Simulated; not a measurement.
How long does CCSD(T) take for CH8N2Si?

CH8N2Si has 12 atoms, and is taken here as neutral and with spin multiplicity 1. A run at the CCSD(T)/def2-TZVPP level (247 basis functions) needed 90 s, on 4 threads of an Arm Neoverse V2. Every run below took under five minutes.

Neighbour distances: Si–N 1.72 Å, N–H 1.01 Å, C–H 1.09 Å. No bond of normal length joins SiN2H4 and CH4, which come within 2.50 Å. The geometry need not be a minimum. Single points, run with an electronic-structure code. Each one ran with 4 threads of an Arm Neoverse V2.

Method     Basis                       Energy (hartree)  Correlation energy (hartree)  HOMO–LUMO gap (eV)  Wall time  Notes
BLYP-D4    def2-TZVPP (247 functions)  −441.98121        –                             –                   1.6 s
PBE-D4     def2-TZVPP (247 functions)  −441.68834        –                             –                   1.4 s
B97M-V     def2-TZVPP (247 functions)  −441.93810        –                             –                   6.5 s
r²SCAN-D4  def2-TZVPP (247 functions)  −441.91248        –                             –                   2.6 s
HF         STO-3G (32 functions)       −435.13902        –                             –                   0.10 s
B3LYP-D4   def2-TZVPP (247 functions)  −442.07490        –                             –                   1.8 s
PBE0-D4    def2-TZVPP (247 functions)  −441.72957        –                             6.05                2.0 s
ωB97M-V    def2-TZVPP (247 functions)  −441.93456        –                             –                   5.5 s
B2PLYP     def2-TZVPP (247 functions)  −441.78237        –                             –                   4.0 s      8 frozen orbitals
MP2        def2-QZVPP (481 functions)  −441.27517        −0.78622                      –                   16 s       8 frozen orbitals
RPA@PBE    def2-TZVPP (247 functions)  −441.66386        −1.23535                      –                   4.3 s      8 frozen orbitals
CCSD(T)    def2-TZVPP (247 functions)  −441.28135        −0.80952                      –                   90 s       8 frozen orbitals

With matching settings and hardware, B2PLYP/def2-TZVPP took about 3.0 times as long as PBE-D4/def2-TZVPP, RPA@PBE/def2-TZVPP about 3.2 times and CCSD(T)/def2-TZVPP about 66 times. No ratio to PBE-D4/def2-TZVPP is drawn for MP2/def2-QZVPP, since the runs differ in settings.

The CCSD(T)/def2-TZVPP run was launched with:
    dft run in.yaml --threads 4 --pin off --events-out ev --progress --plain --max-ram 9574MiB

Each time is the wall time of a single run on a shared host, where other jobs can slow it. The program was a development build of December 2026, and later builds may differ in speed. Unless noted, its times include a search for a lower state from other starts. The results hold for the settings shown, and need not be converged.
